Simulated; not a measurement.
# What HF and r²SCAN cost for CH2AlPSn

CH2AlPSn has 6 atoms, and is taken here as neutral and with spin multiplicity 1. A run at the r²SCAN-D4/def2-SVP level (86 basis functions) took 2.6 s, on 1 thread of an Arm Neoverse V2.

Neighbour distances include: Al–Sn 2.53 Å, Sn–C 2.35 Å, C–P 1.59 Å, Al–C 2.10 Å. Single points, computed with an electronic-structure code. Hardware for each run: 1 thread of an Arm Neoverse V2.
- r²SCAN-D4 (def2-SVP, 86 functions; no search from other starts; core potential): 2.6 s; energy −837.10789 hartree
- HF (STO-3G, 52 functions): 0.64 s; energy −6577.63245 hartree

No cost ratio is given, since the runs differ in settings.

The r²SCAN-D4/def2-SVP run was launched with `dft run input.yaml --threads 1 --pin off --max-ram 2610MiB --events-out events.jsonl --progress --plain --runs-dir runs`.

Times are wall-clock times, each measured once on a host shared with other jobs, which makes it rough. The times of the program are those of a development build of December 2026. Unless noted, its times include a search for a lower state from other starts. Results belong to these settings; their convergence is not shown here.
